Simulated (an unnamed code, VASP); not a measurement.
# BaBrCl at 6 levels of theory: results, times and hardware

The system is a slab of composition BaBrCl. A run at the HSE06 level (3 atoms, 6×6×1 k mesh) finished in 3.2 min in the unnamed code, on 4 threads of an Arm Neoverse V2.

Cell: 3 atoms, edges of 4.570, 4.570 and 31.932 Å, angles of 90°, 90° and 120°. Single points with forces, stress and bands on a path, computed with the unnamed code. Settings: a 6×6×1 k mesh; no spin polarisation.

| Method | Basis | Gap (eV) | Largest force (eV/Å) | Wall time | Hardware |
| --- | --- | --- | --- | --- | --- |
| LDA | PAW, 420 eV | 4.21 | 0.359 | 3.0 s | 4 threads, Arm Neoverse V2 |
| PBE | PAW, 420 eV | 4.48 | 0.024 | 7.0 s | 2 threads, Arm Neoverse V1 |
| r²SCAN | PAW, 500 eV | 4.85 | 0.001 | 7.7 s | 4 threads, Arm Neoverse V2 |
| HSE06 | PAW, 420 eV | 5.62 | 0.058 | 3.2 min | 4 threads, Arm Neoverse V2 |
| PBE0 | PAW, 420 eV | 6.37 | 0.060 | 3.2 min | 4 threads, Arm Neoverse V2 |

At the same numerical settings on the same kind of machine, PBE0 took about 64 times as long as LDA. No ratio to LDA is drawn for r²SCAN, since the runs differ in settings. The gap is 1.14 eV wider with HSE06 than with PBE.

The cell is the same as above. Single points with forces and stress, run with VASP 6.6.1. Settings: a 6×6×1 k mesh; no spin polarisation.

| Method | Basis | Gap (eV) | Largest force (eV/Å) | Notes |
| --- | --- | --- | --- | --- |
| PBE | PAW (Ba_sv, Br, Cl), 400 eV | 4.44 | 0.093 |  |
| r²SCAN | PAW (Ba_sv, Br, Cl), 440 eV | 4.82 | 0.064 |  |
| HSE06 | PAW (Ba_sv, Br, Cl), 400 eV | 5.59 | 0.004 | also fields on a grid |

From PBE to HSE06 the gap goes from 4.44 to 5.59 eV.

The starting cell is the same as above. Relaxation of the atoms and part of the cell, run with the unnamed code. Further output: fields on a grid. Settings: plane waves to 420 eV with PAW; a 6×6×1 k mesh; no spin polarisation. HSE06 took 4.0 min on 4 threads of an Arm Neoverse V2. Result: gap 5.62 eV.

Another structure of this composition, at the start: 3 atoms, edges of 4.587, 4.587 and 31.932 Å, angles of 90°, 90° and 120°. Relaxations of the atoms and part of the cell, computed with the unnamed code. Further output: fields on a grid. Settings: a 6×6×1 k mesh; no spin polarisation. Hardware for each run: 4 threads of an Arm Neoverse V2.

| Method | Basis | Gap (eV) | Wall time |
| --- | --- | --- | --- |
| PBEsol | PAW, 420 eV | 4.42 | 12 s |
| r²SCAN | PAW, 500 eV | 4.85 | 31 s |

No ratio is drawn from the two times, since the runs differ in settings.

The HSE06 (unnamed code, single point) run was launched with `dft run input.yaml --threads 4 --pin off --max-ram 5529MiB --backend cpu --events-out ev --progress --plain --runs-dir out`.

Times are wall-clock times, each measured once on a host shared with other jobs, which makes it rough. The unnamed code was a development build of December 2026, and later builds may differ in speed. Gaps lie between the cell's highest filled and lowest empty level on the k mesh. Results belong to these settings; their convergence is not shown here.
